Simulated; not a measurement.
# What PBE and CCSDT(Q) cost for CH4Ge

CH4Ge has 6 atoms, and is taken here with a charge of +1 and with spin multiplicity 4, which need not be its ground state. A run at the CCSDT(Q)/cc-pVDZ level (61 basis functions) finished in 53 s, on 1 thread of an Arm Neoverse V2. Every run below took under a minute.

Neighbour distances: Ge–C 1.92 Å, Ge–H 1.55 Å, C–H 1.08 to 1.09 Å. Single points, run with an electronic-structure code. Each run used 1 thread of an Arm Neoverse V2.

| Method | Basis | Energy (hartree) | Correlation energy (hartree) | Wall time | Notes |
| --- | --- | --- | --- | --- | --- |
| BLYP | cc-pVDZ (61 functions) | −2116.97098 | – | 6.5 s | unrestricted |
| PBE | cc-pVDZ (61 functions) | −2116.56291 | – | 6.5 s | unrestricted |
| r²SCAN | cc-pVDZ (61 functions) | −2116.90666 | – | 20 s | unrestricted |
| HF | cc-pVDZ (61 functions) | −2115.04968 | – | 2.1 s | unrestricted |
| B3LYP | cc-pVDZ (61 functions) | −2116.98677 | – | 8.0 s | unrestricted |
| PBE0 | cc-pVDZ (61 functions) | −2116.62591 | – | 8.0 s | unrestricted |
| ωB97M-V | cc-pVDZ (61 functions) | −2116.78394 | – | 25 s | unrestricted |
| B2PLYP | cc-pVDZ (61 functions) | −2116.46624 | – | 9.0 s | 15 frozen orbitals; unrestricted |
| MP2 | cc-pVDZ (61 functions) | −2115.21939 | −0.16972 | 7.0 s | 15 frozen orbitals; unrestricted; also forces |
| SC-NEVPT2(9,6) | 6-31G (46 functions) | −2114.80674 | – | 4.2 s | frozen core; restricted open-shell |
| CCSD(T) | cc-pVDZ (61 functions) | −2115.26642 | −0.21674 | 9.0 s | 15 frozen orbitals; unrestricted |
| CCSDT(Q) | cc-pVDZ (61 functions) | −2115.26804 | −0.21836 | 53 s | 15 frozen orbitals; unrestricted |

No ratio to PBE/cc-pVDZ is drawn for the higher levels, because of different settings or searches for a lower state. CCSDT(Q)/cc-pVDZ lies 1.62 millihartree below CCSD(T)/cc-pVDZ.

The CCSDT(Q)/cc-pVDZ run was launched with `dft run in.yaml --threads 1 --pin off --events-out ev --progress --plain --max-ram 2393MiB`.

Times are wall-clock times, each measured once on a shared host, where other jobs can slow it. The times of the program are those of a development build of December 2026. Unless noted, its times include a search for a lower state from other starts. Results belong to these settings; their convergence is not shown here.
